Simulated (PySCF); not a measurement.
# C15H16N2O at 3 levels of theory: results, times and hardware

C15H16N2O (SMILES CN(C)c1ccc(C=Nc2ccc(O)cc2)cc1) has 34 atoms, and is taken here as neutral and with spin multiplicity 1. An NMR calculation at the B3LYP/pcSseg-1 level (386 basis functions) needed 5.5 min in PySCF, on 1 thread of an AMD EPYC 9R14 (Zen 4).

Neighbour distances include: C–O 1.37 Å, C–N 1.27 to 1.44 Å, C–C 1.37 to 1.44 Å, O–H 0.96 Å. NMR calculations, computed with PySCF 2.14.0 (with in-house routines). Settings: pcSseg-1 (386 functions); density fitting. Hardware for each run: 1 thread of an AMD EPYC 9R14 (Zen 4).

| Method | Mean C shielding (ppm) | Mean H shielding (ppm) | HOMO–LUMO gap (eV) | Wall time | Notes |
| --- | --- | --- | --- | --- | --- |
| PBE | 62.4 | 26.12 | 2.55 | 7.3 min |  |
| B3LYP | 58.8 | 26.31 | 3.86 | 5.5 min |  |
| PBE0 | 64.6 | 26.11 | 4.19 | 6.8 min | also fields on a grid |

No ratio to PBE is drawn for B3LYP or PBE0, because of different settings or possibly different loads on the hosts. A busy host probably lengthened the runs of PBE, B3LYP and PBE0.

Times are wall-clock times, each measured once on a host shared with other jobs, which makes it rough. Results belong to these settings; their convergence is not shown here.
